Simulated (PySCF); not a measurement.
# How long does PBE0 take for C2H5O2?

C2H5O2 (SMILES C[OH2+].[C-]#[O+]) has 9 atoms, and is taken here with a charge of +1 and with spin multiplicity 1. An NMR calculation at the PBE0/pcSseg-2 level (214 basis functions) finished in 28 s in PySCF, on 1 thread of an Arm Neoverse V1. Every run below took under a minute.

Neighbour distances: C–O 1.12 to 1.47 Å, O–H 0.97 to 1.03 Å, C–H 1.09 Å. No bond of normal length joins CH5O and CO, which come within 1.73 Å. TDDFT calculation with polarisability, computed with PySCF 2.14.0 (with in-house routines). Settings: def2-SVPD (126 functions); density fitting. CAM-B3LYP (6 singlets and 2 triplets) took 12 s on 1 thread of an Arm Neoverse V1. Result: lowest singlet excitation 9.03 eV, HOMO–LUMO gap 12.77 eV.

The geometry is the same as above. NMR calculation with field gradients, computed with PySCF 2.14.0 (with in-house routines). Settings: pcSseg-2 (214 functions); density fitting. PBE0 took 28 s on 1 thread of an Arm Neoverse V1. Result: mean C shielding 60.8 ppm, mean H shielding 25.33 ppm, HOMO–LUMO gap 10.09 eV.

Each time is the wall time of a single run on a host shared with other jobs, which makes it rough. The results hold for the settings shown, and need not be converged.
